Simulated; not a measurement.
# Timings for NaMg32O32: PBEsol and HSE06

The system is a supercell of composition NaMg32O32. A run at the HSE06 level (65 atoms, 1×1×1 shifted k mesh) took 18 s, on one NVIDIA GB200 GPU and 8 threads of an Arm Neoverse V2. Every run below took under a minute.

Cell: 65 atoms, edges of 8.429 Å, angles of 90°, 9.21 Å³ per atom. Single point with forces, populations and analysis of states, computed with an electronic-structure code. Settings: plane waves to 420 eV with PAW; a 1×1×1 shifted k mesh; spin-polarised; symmetry off. HSE06 took 18 s on one NVIDIA GB200 GPU and 8 threads of an Arm Neoverse V2. Result: gap 0.43 eV, largest force 0.061 eV/Å, net moment 1.00 μB.

At one k point in this cell, the results of HSE06 may be off.

Starting cell: 65 atoms, edges of 8.429 Å, angles of 90°, 9.21 Å³ per atom. Its atoms' positions may differ from those above. Relaxation of the atoms, run with an electronic-structure code. Further output: populations. Settings: plane waves to 420 eV with PAW; a 1×1×1 shifted k mesh; spin-polarised; symmetry off. PBEsol took 4.4 s on one NVIDIA GB200 GPU and 8 threads of an Arm Neoverse V2. Result: gap 0.07 eV, net moment 0.93 μB.

The HSE06 run was launched with `dft run in.yaml --threads 8 --pin off --max-ram 118750MiB --runs-dir r --events-out ev --progress --plain --backend cuda --devices 0, --max-vram 170GiB`.

Times are wall-clock times, each measured once on a shared host, where other jobs can slow it. Other jobs may have used the GPU too. The program was a development build of December 2026, and later builds may differ in speed. With spin, its times can include a search for a lower state. Gaps lie between the cell's highest filled and lowest empty level on the k mesh. The 1×1×1 mesh is coarse, and a denser one would cost more. Results belong to these settings; their convergence is not shown here.
